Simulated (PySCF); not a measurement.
# Timings for C8H6ClP: CAM-B3LYP and PBE0

C8H6ClP (SMILES C#CPc1ccc(Cl)cc1) has 16 atoms, and is taken here as neutral and with spin multiplicity 1. An NMR calculation at the PBE0/pcSseg-1 level (214 basis functions) needed 39 s in PySCF, on 1 thread of an Arm Neoverse V1.

Neighbour distances include: C–Cl 1.73 Å, C–P 1.77 to 1.84 Å, C–C 1.22 to 1.40 Å, P–H 1.43 Å. TDDFT calculation with polarisability, computed with PySCF 2.14.0 (with in-house routines). Settings: def2-SVPD (259 functions); density fitting; continuum solvent, cyclohexane. CAM-B3LYP (6 singlets) took 74 s on 1 thread of an Arm Neoverse V1. Result: lowest singlet excitation 5.13 eV, HOMO–LUMO gap 8.10 eV.

The geometry is the same as above. NMR calculation, run with PySCF 2.14.0 (with in-house routines). Settings: pcSseg-1 (214 functions); density fitting; continuum solvent, water. PBE0 took 39 s on 1 thread of an Arm Neoverse V1. Result: mean C shielding 57.2 ppm, mean H shielding 24.44 ppm, HOMO–LUMO gap 5.93 eV.

Times are wall-clock times, each measured once on a shared host, where other jobs can slow it. Results belong to these settings; their convergence is not shown here.
